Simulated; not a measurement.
# The cost of calculations on CsMgCl3

The system is a crystal of composition CsMgCl3. A run at the HSE06 level (5 atoms, 4×4×4 k mesh) needed 62 s, on 2 threads of an Intel Xeon Platinum 8488C (Sapphire Rapids). Every run below took under five minutes.

Cell: 5 atoms, space group Pm-3m, edges of 5.078 Å, angles of 90°, 26.18 Å³ per atom. Single points with forces and stress, computed with an electronic-structure code. Settings: no spin polarisation.
- PBE (plane waves to 420 eV with PAW; 6×6×6 mesh; also bands on a path): 2.0 s on 2 threads of an Intel Xeon Platinum 8488C (Sapphire Rapids); gap 4.09 eV, pressure 1.1 GPa
- r²SCAN (plane waves to 500 eV with PAW; 4×4×4 mesh): 3.4 s on 2 threads of an Arm Neoverse V1; gap 4.96 eV, pressure 0.0 GPa
- HSE06 (plane waves to 420 eV with PAW; 4×4×4 mesh; also bands on a path and fields on a grid): 62 s on 2 threads of an Intel Xeon Platinum 8488C (Sapphire Rapids); gap 5.50 eV, pressure 0.3 GPa

No ratio to PBE is drawn for r²SCAN or HSE06, since the runs differ in hardware or settings.

Starting cell: 5 atoms, space group Pm-3m, edges of 5.177 Å, angles of 90°, 27.75 Å³ per atom. Relaxations of cell and atoms, computed with an electronic-structure code. Settings: a 6×6×6 k mesh; no spin polarisation.
- PBE (plane waves to 420 eV with PAW): 19 s on 1 thread of an Arm Neoverse V1; relaxed volume 27.04 Å³/atom, gap 3.93 eV
- r²SCAN (plane waves to 500 eV with PAW): 32 s on 1 thread of a virtual AMD Turin (Zen 5); relaxed volume 26.19 Å³/atom, gap 4.95 eV

No ratio is drawn from the two times, since the runs differ in hardware and settings.

The HSE06 run was launched with `dft run input.yaml --threads 2 --pin off --max-ram 2211MiB --backend cpu --events-out ev --progress --plain --runs-dir out`.

Each time is the wall time of a single run on a host shared with other jobs, which makes it rough. The program was a development build of December 2026, and later builds may differ in speed. Gaps are read on the k mesh, which can miss the band edges. The results hold for the settings shown, and need not be converged.
